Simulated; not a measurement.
C3H2BrClN2: results and run times by method

C3H2BrClN2 (SMILES Clc1n[nH]cc1Br) has 9 atoms, and is taken here as neutral and with spin multiplicity 1. A run at the CCSD(T)/def2-SVP level (130 basis functions) needed 29 s, on 2 threads of an Intel Xeon at 2.7 GHz. Every run below took under a minute.

Neighbour distances include: C–Br 1.85 Å, C–Cl 1.70 Å, N–N 1.33 Å, C–N 1.32 to 1.35 Å. Single points, computed with an electronic-structure code. Each run used 2 threads of an Intel Xeon at 2.7 GHz.

Method   Basis                       Energy (hartree)  Correlation energy (hartree)  Wall time  Notes
MP2      def2-TZVPP (273 functions)  −3256.96976       −1.33828                      13 s       19 frozen orbitals
CCSD(T)  def2-SVP (130 functions)    −3256.04597       −1.14454                      29 s       19 frozen orbitals

No ratio is drawn from the two times, since the runs differ in settings.

Another geometry was used too. Neighbour distances include: C–Br 1.87 Å, C–Cl 1.69 Å, N–N 1.33 Å, C–N 1.32 to 1.35 Å. Single point, computed with an electronic-structure code. Settings: def2-SVP (130 functions); no search from other starts. r²SCAN-D4 took 3.0 s on 2 threads of an Arm Neoverse V2. Result: energy −3258.57288 hartree, HOMO–LUMO gap 5.32 eV.

The CCSD(T)/def2-SVP run was launched with:
    dft run input.yaml --threads 2 --pin off --max-ram 4350MiB --events-out events.jsonl --progress --plain --runs-dir runs

Times are wall-clock times, each measured once on a shared host, where other jobs can slow it. The program was a development build of December 2026, and later builds may differ in speed. Unless noted, its times include a search for a lower state from other starts. Results belong to these settings; their convergence is not shown here.
